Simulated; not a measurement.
# Timings for CH7NOSi: PBE, CCSD(T) and more

CH7NOSi (SMILES NC=O.[SiH4]) has 11 atoms, and is taken here as neutral and with spin multiplicity 1. A run at the CCSD(T)/def2-TZVPPD level (281 basis functions) needed 2.9 min, on 4 threads of an Arm Neoverse V1. Every run below took under five minutes.

Neighbour distances include: C–O 1.21 Å, C–N 1.35 Å, Si–H 1.48 to 1.49 Å, N–H 1.00 to 1.01 Å. No bond of normal length joins SiH4 and CH3NO, which come within 2.22 Å. Single points, computed with an electronic-structure code. Each run used 4 threads of an Arm Neoverse V1.

| Method | Basis | Energy (hartree) | Correlation energy (hartree) | HOMO–LUMO gap (eV) | Wall time | Notes |
| --- | --- | --- | --- | --- | --- | --- |
| BLYP-D4 | def2-TZVPPD (281 functions) | −461.82142 | – | – | 2.5 s |  |
| PBE-D4 | def2-TZVPPD (281 functions) | −461.51079 | – | – | 2.2 s |  |
| B97M-V | def2-TZVPPD (281 functions) | −461.75363 | – | – | 8.5 s |  |
| r²SCAN-D4 | def2-TZVPPD (281 functions) | −461.73976 | – | – | 4.0 s |  |
| HF | STO-3G (31 functions) | −454.59320 | – | – | 0.10 s |  |
| B3LYP-D4 | def2-TZVPPD (281 functions) | −461.90326 | – | – | 3.0 s |  |
| PBE0-D4 | def2-TZVPPD (281 functions) | −461.54462 | – | 7.79 | 2.9 s |  |
| ωB97M-V | def2-TZVPPD (281 functions) | −461.76169 | – | – | 8.5 s |  |
| B2PLYP | def2-TZVPPD (281 functions) | −461.61007 | – | – | 6.0 s | 8 frozen orbitals |
| MP2 | def2-QZVPPD (499 functions) | −461.09017 | −0.80391 | – | 32 s | 8 frozen orbitals |
| CCSD(T) | def2-TZVPPD (281 functions) | −461.09295 | −0.82315 | – | 2.9 min | 8 frozen orbitals |

With matching settings and hardware, ωB97M-V/def2-TZVPPD took about 3.9 times as long as PBE-D4/def2-TZVPPD, B2PLYP/def2-TZVPPD about 2.8 times and CCSD(T)/def2-TZVPPD about 82 times. No ratio to PBE-D4/def2-TZVPPD is drawn for MP2/def2-QZVPPD, since the runs differ in settings.

The CCSD(T)/def2-TZVPPD run was launched with `dft run in.yaml --threads 4 --pin off --events-out ev --progress --plain --max-ram 9574MiB`.

Times are wall-clock times, each measured once on a host shared with other jobs, which makes it rough. The times of the program are those of a development build of December 2026. Unless noted, its times include a search for a lower state from other starts. The results hold for the settings shown, and need not be converged.
